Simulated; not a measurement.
# Timings for CH9AlNSi: HF and r²SCAN

CH9AlNSi (SMILES [NH3+][AlH2-][CH2][SiH2+]) has 13 atoms, and is taken here with a charge of +1 and with spin multiplicity 1. A run at the r²SCAN-D4/def2-SVP level (109 basis functions) finished in 1.7 s, on 2 threads of an Intel Xeon 6975P-C (Granite Rapids).

Neighbour distances include: Si–C 1.83 Å, Al–N 2.01 Å, Al–C 2.10 Å, Si–H 1.46 Å. Single points, computed with an electronic-structure code. Hardware for each run: 2 threads of an Intel Xeon 6975P-C (Granite Rapids).
- r²SCAN-D4 (def2-SVP, 109 functions; no search from other starts): 1.7 s; energy −629.59011 hartree, HOMO–LUMO gap 2.92 eV
- HF (STO-3G, 37 functions): 0.14 s; energy −620.86938 hartree

No cost ratio is given, since the runs differ in settings.

The r²SCAN-D4/def2-SVP run was launched with `dft run input.yaml --threads 2 --pin off --max-ram 4350MiB --events-out events.jsonl --progress --plain --runs-dir runs`.

Each time is the wall time of a single run on a shared host, where other jobs can slow it. The times of the program are those of a development build of December 2026. Unless noted, its times include a search for a lower state from other starts. The results hold for the settings shown, and need not be converged.
